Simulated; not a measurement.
# Si5O6: results and run times by method

Si5O6 has 11 atoms, and is taken here as neutral and with spin multiplicity 3, which need not be its ground state. A run at the PBE0-D4/def2-TZVP level (371 basis functions) finished in 60 s, on 4 threads of an Arm Neoverse V2.

Neighbour distances: Si–Si 2.37 to 2.41 Å, Si–O 1.55 to 1.72 Å. Single points, computed with an electronic-structure code. Settings: def2-TZVP (371 functions); unrestricted; no search from other starts. Hardware for each run: 4 threads of an Arm Neoverse V2.

| Method | Energy (hartree) | Wall time | Notes |
| --- | --- | --- | --- |
| PBE-D4 | −1898.17711 | 15 s | started from an earlier run |
| r²SCAN-D4 | −1899.00310 | 40 s | started from an earlier run |
| PBE0-D4 | −1898.25387 | 60 s |  |

No ratio to PBE-D4 is drawn for r²SCAN-D4 or PBE0-D4, because of different settings or a start from an earlier run.

The PBE0-D4 run was launched with `dft run in.yaml --threads 4 --pin off --events-out ev --progress --plain --max-ram 6963MiB`.

Times are wall-clock times, each measured once on a shared host, where other jobs can slow it. The times of the program are those of a development build of December 2026. The results hold for the settings shown, and need not be converged.
